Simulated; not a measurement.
# IrGa: results and run times by method

The system is a crystal of composition IrGa. A run at the r²SCAN level (8 atoms, 8×8×8 k mesh) took 83 s, on 1 thread of an Arm Neoverse V1.

Cell: 8 atoms, space group P2_13, edges of 4.906 Å, angles of 90°, 14.76 Å³ per atom. Single points with forces and stress, run with an electronic-structure code. Settings: no spin polarisation. Each one ran with 1 thread of an Arm Neoverse V1.

| Method | Basis | k mesh | Gap (eV) | Pressure (GPa) | Largest force (eV/Å) | Wall time |
| --- | --- | --- | --- | --- | --- | --- |
| PBE | PAW, 420 eV | 4×4×4 | 0.11 | 0.0 | 0.013 | 8.6 s |
| r²SCAN | PAW, 500 eV | 8×8×8 | none | −6.1 | 0.114 | 83 s |

No ratio is drawn from the two times, since the runs differ in settings.

The r²SCAN run was launched with `dft run input.yaml --threads 1 --pin off --max-ram 2560MiB --backend cpu --events-out ev --progress --plain --runs-dir out`.

Times are wall-clock times, each measured once on a host shared with other jobs, which makes it rough. The times of the program are those of a development build of December 2026. Gaps are read on the k mesh, which can miss the band edges. Results belong to these settings; their convergence is not shown here.
